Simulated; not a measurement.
The cost of calculations on CHFGaZn

CHFGaZn (SMILES F[CH-][Ga+][Zn]) has 5 atoms, and is taken here as neutral and with spin multiplicity 2. A run at the r²SCAN-D4/def2-SVP level (96 basis functions) took 3.9 s, on 2 threads of an Arm Neoverse V2.

Neighbour distances: Zn–Ga 2.87 Å, Ga–C 2.07 Å, C–F 1.49 Å, C–H 1.10 Å. Single points, computed with an electronic-structure code. Settings: unrestricted. Each one ran with 2 threads of an Arm Neoverse V2.

Method     Basis                    Energy (hartree)  Wall time  Notes
r²SCAN-D4  def2-SVP (96 functions)  −3841.98050       3.9 s      no search from other starts
HF         STO-3G (47 functions)    −3794.35972       34 s

No cost ratio is given, since the runs differ in settings. ⟨S²⟩ of the unrestricted determinant reaches 3.71, against 0.75 for a pure spin state.

The r²SCAN-D4/def2-SVP run was launched with:
    dft run input.yaml --threads 2 --pin off --max-ram 4350MiB --events-out events.jsonl --progress --plain --runs-dir runs

Times are wall-clock times, each measured once on a host shared with other jobs, which makes it rough. The program was a development build of December 2026, and later builds may differ in speed. Unless noted, its times include a search for a lower state from other starts. The results hold for the settings shown, and need not be converged.
